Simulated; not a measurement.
# Timings for C4H6BF2N: HF and r²SCAN

C4H6BF2N (SMILES CC1C=NC1B(F)F) has 14 atoms, and is taken here as neutral and with spin multiplicity 1. A run at the r²SCAN-D4/def2-SVP level (142 basis functions) took 2.0 s, on 4 threads of an Arm Neoverse V1. Every run below took under ten seconds.

Neighbour distances include: B–F 1.31 to 1.32 Å, C–N 1.28 to 1.49 Å, C–C 1.49 to 1.58 Å, B–C 1.58 Å. Single points, computed with an electronic-structure code. Each run used 4 threads of an Arm Neoverse V1.
- r²SCAN-D4 (def2-SVP, 142 functions; no search from other starts): 2.0 s; energy −434.84194 hartree
- HF (STO-3G, 46 functions): 0.20 s; energy −427.38337 hartree

No cost ratio is given, since the runs differ in settings.

The r²SCAN-D4/def2-SVP run was launched with `dft run input.yaml --threads 4 --pin off --max-ram 7830MiB --events-out events.jsonl --progress --plain --runs-dir runs`.

Each time is the wall time of a single run on a shared host, where other jobs can slow it. The times of the program are those of a development build of December 2026. Unless noted, its times include a search for a lower state from other starts. Results belong to these settings; their convergence is not shown here.
